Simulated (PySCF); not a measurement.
# How long does PBE0 take for C7H15F?

C7H15F (SMILES CCC(CC)C(C)F) has 23 atoms, and is taken here as neutral and with spin multiplicity 1. An NMR calculation at the PBE0/pcSseg-1 level (211 basis functions) took 73 s in PySCF, on 1 thread of an Arm Neoverse N1. Every run below took under five minutes.

Neighbour distances: C–F 1.39 Å, C–C 1.51 to 1.53 Å, C–H 1.10 to 1.11 Å. NMR calculations, run with PySCF 2.14.0 (with in-house routines). Settings: pcSseg-1 (211 functions); density fitting. Each one ran with 1 thread of an Arm Neoverse N1.
- KT2: 92 s; mean C shielding 150.6 ppm, mean H shielding 29.81 ppm, HOMO–LUMO gap 7.50 eV
- PBE0 (continuum solvent, tetrahydrofuran): 73 s; mean C shielding 153.0 ppm, mean H shielding 29.91 ppm, HOMO–LUMO gap 9.98 eV

No ratio is drawn from the two times, since the runs differ in settings.

Times are wall-clock times, each measured once on a shared host, where other jobs can slow it. The results hold for the settings shown, and need not be converged.
